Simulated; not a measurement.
In4P2Cl6: results and run times by method

In4P2Cl6 has 12 atoms, and is taken here with a charge of +1 and with spin multiplicity 2. A run at the PBE0-D4/def2-SVP level (248 basis functions) finished in 35 s, on 4 threads of an Arm Neoverse V2. Every run below took under a minute.

Neighbour distances: In–In 3.22 to 3.48 Å, In–Cl 2.33 to 2.90 Å, In–P 2.47 to 2.60 Å. Single points, run with an electronic-structure code. Settings: def2-SVP (248 functions); unrestricted; no search from other starts; core potential. Hardware for each run: 4 threads of an Arm Neoverse V2.

Method   Energy (hartree)  Wall time  Notes
PBE-D4   −4202.14378       16 s       started from an earlier run
PBE0-D4  −4202.41477       35 s

No ratio is drawn from the two times, since the runs differ in settings.

The PBE0-D4 run was launched with:
    dft run in.yaml --threads 4 --pin off --events-out ev --progress --plain --max-ram 6963MiB

Each time is the wall time of a single run on a shared host, where other jobs can slow it. The times of the program are those of a development build of December 2026. Results belong to these settings; their convergence is not shown here.
